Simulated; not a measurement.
# C2H6FNOSi at 8 levels of theory: results, times and hardware

C2H6FNOSi (SMILES N[Si]1(F)COC1) has 12 atoms, and is taken here as neutral and with spin multiplicity 1. A run at the CCSD(T)/def2-TZVPP level (281 basis functions) took 6.3 min, on 4 threads of an Arm Neoverse V1. Every run below took under ten minutes.

Neighbour distances include: Si–F 1.60 Å, Si–N 1.69 Å, Si–C 1.88 Å, C–O 1.44 Å. Single points, computed with an electronic-structure code. Each one ran with 4 threads of an Arm Neoverse V1.

| Method | Basis | Energy (hartree) | Correlation energy (hartree) | HOMO–LUMO gap (eV) | Dipole (D) | Wall time | Notes |
| --- | --- | --- | --- | --- | --- | --- | --- |
| PBE-D4 | def2-TZVPP (281 functions) | −598.85791 | – | 5.62 | 2.77 | 3.3 s | also forces |
| r²SCAN-D4 | def2-TZVPP (281 functions) | −599.16645 | – | 6.46 | 2.85 | 6.5 s | also forces |
| B3LYP-D4 | def2-TZVPP (281 functions) | −599.38281 | – | 7.42 | 2.91 | 6.0 s | also forces |
| PBE0-D4 | def2-TZVPP (281 functions) | −598.89747 | – | 8.04 | – | 3.8 s |  |
| ωB97X-V | def2-TZVPP (281 functions) | −599.20234 | – | 12.35 | – | 10 s |  |
| B2PLYP | def2-TZVPP (281 functions) | −599.00997 | – | – | – | 8.0 s | 10 frozen orbitals |
| MP2 | def2-QZVPP (535 functions) | −598.38166 | −1.23510 | – | – | 33 s | 10 frozen orbitals |
| CCSD(T) | def2-TZVPP (281 functions) | −598.34447 | −1.22201 | – | – | 6.3 min | 10 frozen orbitals |

At the same numerical settings on the same kind of machine, r²SCAN-D4/def2-TZVPP took about 2.0 times as long as PBE-D4/def2-TZVPP, and B3LYP-D4/def2-TZVPP about 1.8 times. No ratio to PBE-D4/def2-TZVPP is drawn for the other higher levels, since the runs differ in settings.

The CCSD(T)/def2-TZVPP run was launched with `dft run in.yaml --threads 4 --pin off --events-out ev --progress --plain --max-ram 10444MiB`.

Each time is the wall time of a single run on a shared host, where other jobs can slow it. The times of the program are those of a development build of December 2026. Unless noted, its times include a search for a lower state from other starts. The results hold for the settings shown, and need not be converged.
